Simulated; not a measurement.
# What wPBEh and LC-ωPBE cost for C2H2N2

C2H2N2 (SMILES C=NC#N) has 6 atoms, and is taken here as neutral and with spin multiplicity 3, which need not be its ground state. A run at the LC-ωPBE/6-31++G** level (84 basis functions) took 4.8 s, on 2 threads of an Arm Neoverse V2.

Neighbour distances: C–N 1.16 to 1.33 Å, C–H 1.09 Å. Single points, computed with an electronic-structure code. Hardware for each run: 2 threads of an Arm Neoverse V2.

| Method | Basis | Energy (hartree) | Wall time | Notes |
| --- | --- | --- | --- | --- |
| wPBEh | def2-TZVPP (152 functions) | −186.59124 | 7.5 s | restricted open-shell |
| LC-ωPBE | 6-31++G** (84 functions) | −186.59121 | 4.8 s | unrestricted |

No cost ratio is given, since the runs differ in settings.

The LC-ωPBE/6-31++G** run was launched with `dft run in.yaml --threads 2 --pin off --events-out ev --progress --plain --max-ram 4352MiB`.

Times are wall-clock times, each measured once on a shared host, where other jobs can slow it. The program was a development build of December 2026, and later builds may differ in speed. Unless noted, its times include a search for a lower state from other starts. Results belong to these settings; their convergence is not shown here.
